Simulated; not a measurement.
# Cu2Al3 at 4 levels of theory: results, times and hardware

The system is a crystal of composition Cu2Al3. A run at the HSE06 level (5 atoms, 6×6×6 k mesh) needed 7.2 min, on 2 threads of an Intel Xeon 6975P-C (Granite Rapids).

Starting cell: 5 atoms, space group P-3m1, edges of 4.092, 4.092 and 4.993 Å, angles of 90°, 90° and 120°, 14.48 Å³ per atom. Relaxations of cell and atoms, computed with an electronic-structure code. Settings: no spin polarisation.
- LDA (plane waves to 420 eV with PAW; 8×8×6 mesh): 17 s on 2 threads of an Arm Neoverse V1; relaxed volume 14.05 Å³/atom, no gap
- PBE (plane waves to 420 eV with PAW; 8×8×6 mesh): 20 s on 2 threads of an Arm Neoverse V1; relaxed volume 14.99 Å³/atom, no gap
- r²SCAN (plane waves to 500 eV with PAW; 8×8×6 mesh): 38 s on 2 threads of an Arm Neoverse V1; relaxed volume 14.54 Å³/atom, no gap
- r²SCAN (plane waves to 500 eV with PAW; 12×12×8 mesh): 2.2 min on 1 thread of an Intel Xeon at 2.7 GHz; relaxed volume 14.54 Å³/atom, no gap

No ratio to PBE is drawn for r²SCAN (8×8×6 mesh) or r²SCAN (12×12×8 mesh), since the runs differ in hardware or settings.

Another cell: 5 atoms, space group P-3m1, edges of 4.143, 4.143 and 5.040 Å, angles of 90°, 90° and 120°, 14.98 Å³ per atom. Single points with forces, stress, bands on a path, DOS, populations and fields on a grid, run with an electronic-structure code. Settings: plane waves to 420 eV with PAW; no spin polarisation.
- PBE (12×12×8 mesh; also Bader charges): 91 s on 1 thread of an Intel Xeon Platinum 8488C (Sapphire Rapids); no gap, pressure 0.0 GPa, largest force 0.004 eV/Å
- HSE06 (6×6×6 mesh): 7.2 min on 2 threads of an Intel Xeon 6975P-C (Granite Rapids); no gap, pressure −1.4 GPa, largest force 0.077 eV/Å

No ratio is drawn from the two times, since the runs differ in hardware and settings.

The HSE06 run was launched with `dft run input.yaml --threads 2 --pin off --max-ram 5120MiB --backend cpu --events-out ev --progress --plain --runs-dir out`.

Each time is the wall time of a single run on a host shared with other jobs, which makes it rough. The program was a development build of December 2026, and later builds may differ in speed. Results belong to these settings; their convergence is not shown here.
